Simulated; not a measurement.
# Timings for CH3BeFO: HF and r²SCAN

CH3BeFO (SMILES [BeH][O]CF) has 7 atoms, and is taken here as neutral and with spin multiplicity 1. A run at the r²SCAN-D4/def2-SVP level (66 basis functions) took 1.1 s, on 1 thread of an Arm Neoverse V2. Every run below took under ten seconds.

Neighbour distances include: C–F 1.38 Å, C–O 1.33 Å, Be–O 1.38 Å, C–H 1.10 Å. Single points, computed with an electronic-structure code. Each one ran with 1 thread of an Arm Neoverse V2.
- r²SCAN-D4 (def2-SVP, 66 functions; no search from other starts): 1.1 s; energy −229.45776 hartree
- HF (STO-3G, 23 functions): 0.14 s; energy −225.52973 hartree

No ratio is drawn from the two times, since the runs differ in settings.

The r²SCAN-D4/def2-SVP run was launched with `dft run input.yaml --threads 1 --pin off --max-ram 2610MiB --events-out events.jsonl --progress --plain --runs-dir runs`.

Each time is the wall time of a single run on a shared host, where other jobs can slow it. The program was a development build of December 2026, and later builds may differ in speed. Unless noted, its times include a search for a lower state from other starts. Results belong to these settings; their convergence is not shown here.
